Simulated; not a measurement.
What PBE and CCSD(T) cost for SiH3OCl3

SiH3OCl3 has 8 atoms, and is taken here as neutral and with spin multiplicity 1. A run at the CCSD(T)/def2-TZVPP level (241 basis functions) needed 63 s, on 8 threads of an Arm Neoverse V2.

Neighbour distances include: Si–Cl 2.03 Å, Si–O 1.63 Å, Cl–H 1.29 Å, Si–H 1.47 Å. No bond of normal length joins SiH2OCl2 and HCl, which come within 1.93 Å. The geometry need not be a minimum. Single points, run with an electronic-structure code. Each one ran with 8 threads of an Arm Neoverse V2.

Method     Basis                       Energy (hartree)  Correlation energy (hartree)  HOMO–LUMO gap (eV)  Wall time  Notes
LDA        def2-TZVPP (241 functions)  −1741.20212       –                             –                   0.70 s
PBE-D4     def2-TZVPP (241 functions)  −1746.58560       –                             –                   1.1 s
B97M-V     def2-TZVPP (241 functions)  −1746.92221       –                             –                   3.6 s
r²SCAN-D4  def2-TZVPP (241 functions)  −1747.22590       –                             –                   2.1 s
HF         STO-3G (44 functions)       −1725.03857       –                             –                   0.10 s
B3LYP-D4   def2-TZVPP (241 functions)  −1747.45458       –                             –                   1.6 s
PBE0-D4    def2-TZVPP (241 functions)  −1746.72607       –                             8.83                1.8 s
ωB97M-V    def2-TZVPP (241 functions)  −1747.26551       –                             –                   4.2 s
B2PLYP     def2-TZVPP (241 functions)  −1746.82037       –                             –                   2.5 s      21 frozen orbitals
MP2        def2-QZVPP (427 functions)  −1745.38444       −1.03264                      –                   8.0 s      21 frozen orbitals
RPA@PBE    def2-TZVPP (241 functions)  −1745.77219       −1.53480                      –                   2.4 s      21 frozen orbitals
CCSD(T)    def2-TZVPP (241 functions)  −1745.34188       −1.04159                      –                   63 s       21 frozen orbitals

At the same numerical settings on the same kind of machine, B2PLYP/def2-TZVPP took about 2.3 times as long as PBE-D4/def2-TZVPP, RPA@PBE/def2-TZVPP about 2.2 times and CCSD(T)/def2-TZVPP about 60 times. No ratio to PBE-D4/def2-TZVPP is drawn for MP2/def2-QZVPP, since the runs differ in settings.

The CCSD(T)/def2-TZVPP run was launched with:
    dft run in.yaml --threads 8 --pin off --events-out ev --progress --plain --max-ram 19148MiB

Each time is the wall time of a single run on a host shared with other jobs, which makes it rough. The program was a development build of December 2026, and later builds may differ in speed. Unless noted, its times include a search for a lower state from other starts. Results belong to these settings; their convergence is not shown here.
